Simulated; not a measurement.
# How long does r²SCAN take for CHAlOS?

CHAlOS (SMILES [OH][Al+][C-]=S) has 5 atoms, and is taken here as neutral and with spin multiplicity 3, which need not be its ground state. A run at the r²SCAN-D4/def2-SVP level (69 basis functions) took 4.2 s, on 1 thread of an Arm Neoverse V1. Every run below took under ten seconds.

Neighbour distances: C–S 1.61 Å, Al–O 1.65 Å, Al–C 1.90 Å, O–H 0.95 Å. Single points, computed with an electronic-structure code. Settings: unrestricted. Hardware for each run: 1 thread of an Arm Neoverse V1.

| Method | Basis | Energy (hartree) | Wall time | Notes |
| --- | --- | --- | --- | --- |
| r²SCAN-D4 | def2-SVP (69 functions) | −754.08712 | 4.2 s | no search from other starts |
| HF | STO-3G (29 functions) | −743.83795 | 1.1 s |  |

No cost ratio is given, since the runs differ in settings.

The r²SCAN-D4/def2-SVP run was launched with `dft run input.yaml --threads 1 --pin off --max-ram 2610MiB --events-out events.jsonl --progress --plain --runs-dir runs`.

Times are wall-clock times, each measured once on a shared host, where other jobs can slow it. The times of the program are those of a development build of December 2026. Unless noted, its times include a search for a lower state from other starts. The results hold for the settings shown, and need not be converged.
